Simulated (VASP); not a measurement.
# The cost of calculations on Cr

The system is a slab of composition Cr. A run at the r²SCAN level (1 atom, 12×12×1 k mesh) finished in 3.2 min in VASP, with 1 MPI rank on an Intel Xeon.

Cell: 1 atom, edges of 4.028, 4.028 and 16.000 Å, angles of 90°, 90° and 120°. Single points with populations, computed with VASP 6.6.1. Settings: spin-polarised.
- PBE (plane waves to 520 eV with PAW (Cr_pv); 10×10×1 mesh): 7.2 min with 1 MPI rank on an Intel Xeon Platinum 8259CL (Cascade Lake); no gap, net moment 5.23 μB
- RPBE (plane waves to 400 eV with PAW (Cr_pv); 15×15×1 mesh): 9.7 min with 1 MPI rank on an AMD EPYC (Zen 3); no gap, net moment 5.21 μB

No cost ratio is given, since the runs differ in hardware and settings.

Another structure of this composition: 1 atom, edges of 2.830, 2.830 and 13.000 Å, angles of 90°. Single point with populations, run with VASP 6.6.1. Settings: plane waves to 440 eV with PAW (Cr_pv); a 12×12×1 k mesh; spin-polarised. r²SCAN took 3.2 min with 1 MPI rank on an Intel Xeon. Result: no gap, net moment 5.05 μB.

The time of r²SCAN includes a first step with PBE, which took 76 s.

Each step of the r²SCAN run was launched with `mpirun -np 1 vasp_std > vasp.out`.

Times are wall-clock times, each measured once on a shared host, where other jobs can slow it. The 12×12×1 mesh is coarse, and a denser one would cost more. The results hold for the settings shown, and need not be converged.
